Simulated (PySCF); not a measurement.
# The cost of calculations on C4H2BF3O

C4H2BF3O (SMILES FB(F)c1ccc(F)o1) has 11 atoms, and is taken here as neutral and with spin multiplicity 1. An NMR calculation at the PBE0/pcSseg-1 level (163 basis functions) needed 13 s in PySCF, on 1 thread of an Arm Neoverse V2. Every run below took under a minute.

Neighbour distances include: C–F 1.32 Å, B–F 1.31 to 1.32 Å, C–O 1.32 to 1.37 Å, C–C 1.36 to 1.41 Å. NMR calculations, run with PySCF 2.14.0 (with in-house routines). Settings: density fitting. Each run used 1 thread of an Arm Neoverse V2.

| Method | Basis | Mean C shielding (ppm) | Mean H shielding (ppm) | HOMO–LUMO gap (eV) | Wall time | Notes |
| --- | --- | --- | --- | --- | --- | --- |
| LDA | aug-cc-pVDZ (225 functions) | 62.6 | 24.13 | 3.87 | 15 s | continuum solvent, methanol; also field gradients and a triplet excitation |
| PBE0 | pcSseg-1 (163 functions) | 49.6 | 24.86 | 5.94 | 13 s |  |
| ωB97X | 6-31G* (130 functions) | 72.9 | 26.10 | 10.37 | 18 s | also field gradients and fields on a grid |

No ratio to LDA/aug-cc-pVDZ is drawn for PBE0/pcSseg-1 or ωB97X/6-31G*, since the runs differ in settings.

Each time is the wall time of a single run on a host shared with other jobs, which makes it rough. The results hold for the settings shown, and need not be converged.
